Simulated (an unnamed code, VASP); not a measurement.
What r²SCAN and HSE06 cost for Ca4Se4

The system is a slab of composition Ca4Se4. A run at the HSE06 level (8 atoms, 4×4×1 k mesh) took 40 s in the unnamed code, on one NVIDIA H100 GPU and 2 threads of an AMD EPYC 7R13 (Zen 3).

Cell: 8 atoms, edges of 4.150, 4.150 and 21.803 Å, angles of 90°. Single points with forces, populations and analysis of states, computed with the unnamed code. Settings: a 4×4×1 k mesh; no spin polarisation. Each run used one NVIDIA H100 GPU and 2 threads of an AMD EPYC 7R13 (Zen 3).

Method  Basis        Gap (eV)  Largest force (eV/Å)  Wall time
r²SCAN  PAW, 500 eV  2.60      0.113                 9.4 s
HSE06   PAW, 420 eV  3.11      0.125                 40 s

No cost ratio is given, since the runs differ in settings. A busy host probably lengthened the run of HSE06.

Another structure of this composition, at the start: 8 atoms, edges of 4.203, 4.203 and 22.916 Å, angles of 90°. Relaxation of the atoms, computed with VASP 6.6.1. Settings: plane waves to 520 eV with PAW (Ca_sv, Se); a 6×6×1 k mesh; no spin polarisation. r²SCAN result: gap 2.68 eV.

The HSE06 run was launched with:
    dft run in.yaml --threads 2 --pin off --max-ram 30400MiB --runs-dir r --events-out ev --progress --plain --backend cuda --devices 0, --max-vram 18GiB

Each time is the wall time of a single run on a shared host, where other jobs can slow it. Other jobs may have used the GPU too. The unnamed code was a development build of December 2026, and later builds may differ in speed. Gaps lie between the cell's highest filled and lowest empty level on the k mesh. The results hold for the settings shown, and need not be converged.
